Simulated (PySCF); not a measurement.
# How long does PBE0 take for C3H8O4Si?

C3H8O4Si (SMILES CO[SiH2]OCC(=O)O) has 16 atoms, and is taken here as neutral and with spin multiplicity 1. An NMR calculation at the PBE0/pcSseg-1 level (183 basis functions) needed 21 s in PySCF, on 1 thread of an Arm Neoverse V1. Every run below took under a minute.

Neighbour distances include: Si–O 1.62 Å, C–O 1.20 to 1.39 Å, C–C 1.51 Å, Si–H 1.46 Å. NMR calculations, run with PySCF 2.14.0 (with in-house routines). Settings: density fitting. Hardware for each run: 1 thread of an Arm Neoverse V1.
- PW91 (STO-3G, 52 functions): 9.0 s; mean C shielding 160.9 ppm, mean H shielding 30.02 ppm, HOMO–LUMO gap 3.92 eV
- PBE0 (pcSseg-1, 183 functions): 21 s; mean C shielding 88.4 ppm, mean H shielding 27.01 ppm, HOMO–LUMO gap 7.38 eV

No cost ratio is given, since the runs differ in settings.

Each time is the wall time of a single run on a shared host, where other jobs can slow it. The results hold for the settings shown, and need not be converged.
